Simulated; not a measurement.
# Be5Pt at 2 levels of theory: results, times and hardware

The system is a crystal of composition Be5Pt. A relaxation of cell and atoms at the r²SCAN+rVV10 level (6 atoms, 8×8×6 k mesh) finished in 99 s, on 2 threads of an AMD EPYC 7R13 (Zen 3). Every run below took under five minutes.

Starting cell: 6 atoms, space group C2/m, edges of 4.228, 4.228 and 5.242 Å, angles of 108°, 108° and 38.5°, 9.18 Å³ per atom. Relaxation of cell and atoms, run with an electronic-structure code. Further output: fields on a grid. Settings: plane waves to 500 eV with PAW; an 8×8×6 k mesh; no spin polarisation. r²SCAN+rVV10 took 99 s on 2 threads of an AMD EPYC 7R13 (Zen 3). Result: relaxed volume 9.31 Å³/atom, no gap.

Starting cell: 6 atoms, space group Cm, edges of 4.507, 4.507 and 5.498 Å, angles of 105.4°, 105.4° and 29.6°, 8.83 Å³ per atom. Relaxation of cell and atoms, computed with an electronic-structure code. Further output: fields on a grid. Settings: plane waves to 420 eV with PAW; a 10×10×4 k mesh; no spin polarisation. PBEsol took 61 s on 2 threads of an AMD EPYC 7R13 (Zen 3). Result: relaxed volume 9.18 Å³/atom, no gap.

The r²SCAN+rVV10 run was launched with `dft run input.yaml --threads 2 --pin off --max-ram 29491MiB --backend cpu --events-out ev --progress --plain --runs-dir out`.

Times are wall-clock times, each measured once on a shared host, where other jobs can slow it. The program was a development build of December 2026, and later builds may differ in speed. Results belong to these settings; their convergence is not shown here.
